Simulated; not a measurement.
# Timings for C7H7F6GaO2: PBE, PBE0 and more

C7H7F6GaO2 has 23 atoms, and is taken here with a charge of +1 and with spin multiplicity 2. A run at the PBE0-D4/def2-TZVP level (555 basis functions) needed 8.5 s, on one NVIDIA H100 GPU and 2 threads of an AMD EPYC 7R13 (Zen 3).

Neighbour distances include: Ga–O 2.02 Å, Ga–C 1.96 to 1.97 Å, C–F 1.35 Å, C–O 1.27 Å. Single points, computed with an electronic-structure code. Settings: def2-TZVP (555 functions); unrestricted; no search from other starts; density fitting. Each one ran with one NVIDIA H100 GPU and 2 threads of an AMD EPYC 7R13 (Zen 3).
- PBE-D4 (started from an earlier run): 6.5 s; energy −2944.18521 hartree
- PBE0-D4: 8.5 s; energy −2944.21234 hartree
- r²SCANh-D4 (started from an earlier run): 13 s; energy −2944.96436 hartree

No ratio to PBE-D4 is drawn for PBE0-D4 or r²SCANh-D4, because of different settings or a start from an earlier run.

The PBE0-D4 run was launched with `dft run in.yaml --threads 2 --pin off --events-out ev --progress --plain --max-ram 32768MiB --backend cuda --devices 0, --max-vram 18GiB`.

Each time is the wall time of a single run on a host shared with other jobs, which makes it rough. Other jobs may have used the GPU too. The times of the program are those of a development build of December 2026. The results hold for the settings shown, and need not be converged.
